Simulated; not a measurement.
# MgSi10N16 at 4 levels of theory: results, times and hardware

The system is a supercell of composition MgSi10N16 with a charge of −6 per cell. A run at the HSE06 level (27 atoms, 1×1×1 shifted k mesh) took 3.9 s, on one NVIDIA H100 GPU and 2 threads of an AMD EPYC 7R13 (Zen 3). Every run below took under ten seconds.

Cell: 27 atoms, edges of 7.664, 7.664 and 5.853 Å, angles of 90°, 90° and 120°, 11.03 Å³ per atom. Single points with forces, run with an electronic-structure code. Settings: a 1×1×1 shifted k mesh; no spin polarisation. Hardware for each run: one NVIDIA H100 GPU and 2 threads of an AMD EPYC 7R13 (Zen 3).

| Method | Basis | Gap (eV) | Largest force (eV/Å) | Wall time |
| --- | --- | --- | --- | --- |
| LDA | PAW, 420 eV | 3.91 | 0.552 | 1.8 s |
| PBEsol | PAW, 420 eV | 3.93 | 0.119 | 1.6 s |
| r²SCAN | PAW, 500 eV | 4.54 | 0.529 | 1.9 s |
| HSE06 | PAW, 420 eV | 5.46 | 0.636 | 3.9 s |

No ratio to LDA is drawn for r²SCAN or HSE06, because of different settings or a GPU on a shared host. From LDA to HSE06 the gap goes from 3.91 to 5.46 eV.

Each time is the wall time of a single run on a shared host, where other jobs can slow it. Other jobs may have used the GPU too. The program was a development build of December 2026, and later builds may differ in speed. Gaps lie between the cell's highest filled and lowest empty level on the k mesh. The 1×1×1 mesh is coarse, and a denser one would cost more. The results hold for the settings shown, and need not be converged.
